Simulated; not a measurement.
# The cost of calculations on Be7O7

Be7O7 has 14 atoms, and is taken here as neutral and with spin multiplicity 1. A run at the CCSD(T)/def2-SVP level (161 basis functions) finished in 2.9 min, on 4 threads of an Arm Neoverse V1, building on an earlier run.

Neighbour distances: Be–O 1.45 to 1.73 Å, Be–Be 2.12 to 2.40 Å. Single points, computed with an electronic-structure code. Settings: no search from other starts. Each one ran with 4 threads of an Arm Neoverse V1.

| Method | Basis | Energy (hartree) | Correlation energy (hartree) | HOMO–LUMO gap (eV) | Wall time | Notes |
| --- | --- | --- | --- | --- | --- | --- |
| PBE-D4 | def2-TZVP (350 functions) | −630.17081 | – | 3.75 | 6.5 s | started from an earlier run |
| r²SCAN-D4 | def2-TZVP (350 functions) | −630.62715 | – | 4.55 | 12 s | started from an earlier run |
| HF | 6-31G (126 functions) | −627.23229 | – | 13.14 | 1.0 s |  |
| B3LYP-D4 | def2-TZVP (350 functions) | −631.00866 | – | 5.48 | 12 s | started from an earlier run |
| PBE0-D4 | def2-TZVP (350 functions) | −630.19001 | – | 6.05 | 13 s | started from an earlier run |
| ωB97X-V | def2-TZVP (350 functions) | −630.72309 | – | 10.21 | 27 s | started from an earlier run |
| MP2 | def2-TZVP (350 functions) | −629.75894 | −2.12128 | – | 16 s | 7 frozen orbitals; started from an earlier run |
| RPA@PBE | def2-TZVP (350 functions) | −630.77459 | −3.26175 | – | 25 s | 7 frozen orbitals; started from an earlier run |
| CCSD(T) | def2-SVP (161 functions) | −628.35929 | −1.53356 | – | 2.9 min | 7 frozen orbitals; started from an earlier run |

No ratio to PBE-D4/def2-TZVP is drawn for the higher levels, because of different settings or a start from an earlier run.

The CCSD(T)/def2-SVP run was launched with `dft run in.yaml --threads 4 --pin off --events-out ev --progress --plain --max-ram 4787MiB`.

Each time is the wall time of a single run on a shared host, where other jobs can slow it. The program was a development build of December 2026, and later builds may differ in speed. The results hold for the settings shown, and need not be converged.
